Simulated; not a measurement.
# CaTlCl3: results and run times by method

The system is a crystal of composition CaTlCl3. A relaxation of cell and atoms at the r²SCAN+rVV10 level (10 atoms, 4×4×4 k mesh) finished in 4.3 min, on 4 threads of an Intel Xeon at 2.5 GHz (Skylake/Cascade Lake). Every run below took under five minutes.

Starting cell: 10 atoms, space group R3c, edges of 7.459 Å, angles of 59.7°, 29.16 Å³ per atom. Relaxation of cell and atoms, run with an electronic-structure code. Settings: plane waves to 500 eV with PAW; a 4×4×4 k mesh; no spin polarisation. r²SCAN+rVV10 took 4.3 min on 4 threads of an Intel Xeon at 2.5 GHz (Skylake/Cascade Lake). Result: relaxed volume 29.10 Å³/atom, gap 4.79 eV.

Starting cell: 10 atoms, space group R3c, edges of 7.461 Å, angles of 58.7°, 28.51 Å³ per atom. Relaxation of cell and atoms, computed with an electronic-structure code. Settings: plane waves to 420 eV with PAW; a 4×4×4 k mesh; no spin polarisation. PBEsol took 2.4 min on 4 threads of an Intel Xeon at 2.5 GHz (Skylake/Cascade Lake). Result: relaxed volume 29.16 Å³/atom, gap 4.39 eV.

The r²SCAN+rVV10 run was launched with `dft run input.yaml --threads 4 --pin off --max-ram 4608MiB --backend cpu --events-out ev --progress --plain --runs-dir out`.

Each time is the wall time of a single run on a shared host, where other jobs can slow it. The times of the program are those of a development build of December 2026. Gaps are read on the k mesh, which can miss the band edges. Results belong to these settings; their convergence is not shown here.
